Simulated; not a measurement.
# C9H16B: results and run times by method

C9H16B has 26 atoms, and is taken here with a charge of −1 and with spin multiplicity 3, which need not be its ground state. A run at the PBE0-D4/def2-TZVP level (406 basis functions) took 9.5 s, on one NVIDIA H100 GPU and 2 threads of an AMD EPYC 7R13 (Zen 3). Every run below took under a minute.

Neighbour distances: C–C 1.50 to 1.55 Å, B–C 1.61 to 1.91 Å, C–H 1.10 to 1.12 Å, B–H 1.23 Å. Single points, run with an electronic-structure code. Settings: def2-TZVP (406 functions); unrestricted; no search from other starts; density fitting. Each run used one NVIDIA H100 GPU and 2 threads of an AMD EPYC 7R13 (Zen 3).

| Method | Energy (hartree) | Wall time | Notes |
| --- | --- | --- | --- |
| PBE-D4 | −376.96338 | 7.5 s | started from an earlier run |
| PBE0-D4 | −377.01762 | 9.5 s |  |
| r²SCANh-D4 | −377.22164 | 12 s | started from an earlier run |

No ratio to PBE-D4 is drawn for PBE0-D4 or r²SCANh-D4, because of different settings or a start from an earlier run. The highest filled level lies above zero in at least one run, where the extra charge is then held only by the finite basis.

The PBE0-D4 run was launched with `dft run in.yaml --threads 2 --pin off --events-out ev --progress --plain --max-ram 32768MiB --backend cuda --devices 0, --max-vram 18GiB`.

Times are wall-clock times, each measured once on a shared host, where other jobs can slow it. Other jobs may have used the GPU too. The program was a development build of December 2026, and later builds may differ in speed. Results belong to these settings; their convergence is not shown here.
